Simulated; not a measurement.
What PBE and r²SCAN cost for Fe2TlSe2

The system is a crystal of composition Fe2TlSe2. A run at the r²SCAN level (5 atoms, 14×14×14 k mesh) took 91 s, on 2 threads of an AMD EPYC 9R45 (Zen 5).

Cell: 5 atoms, space group I4/mmm, edges of 8.162 Å, angles of 153.9°, 153.9° and 37.3°, 21.06 Å³ per atom. Single points with forces, stress, bands on a path and populations, computed with an electronic-structure code. Settings: a 14×14×14 k mesh; spin-polarised. Each one ran with 2 threads of an AMD EPYC 9R45 (Zen 5).

Method  Basis        Gap (eV)  Pressure (GPa)  Largest force (eV/Å)  Net moment (μB)  Wall time
PBE     PAW, 420 eV  none      0.0             0.002                 5.81             32 s
r²SCAN  PAW, 500 eV  none      0.8             0.283                 6.33             91 s

No cost ratio is given, since the runs differ in settings.

The r²SCAN run was launched with:
    dft run input.yaml --threads 2 --pin off --max-ram 5120MiB --backend cpu --events-out ev --progress --plain --runs-dir out

Times are wall-clock times, each measured once on a host shared with other jobs, which makes it rough. The program was a development build of December 2026, and later builds may differ in speed. With spin, its times can include a search for a lower state. Some runs may not have reached the lowest state. The results hold for the settings shown, and need not be converged.
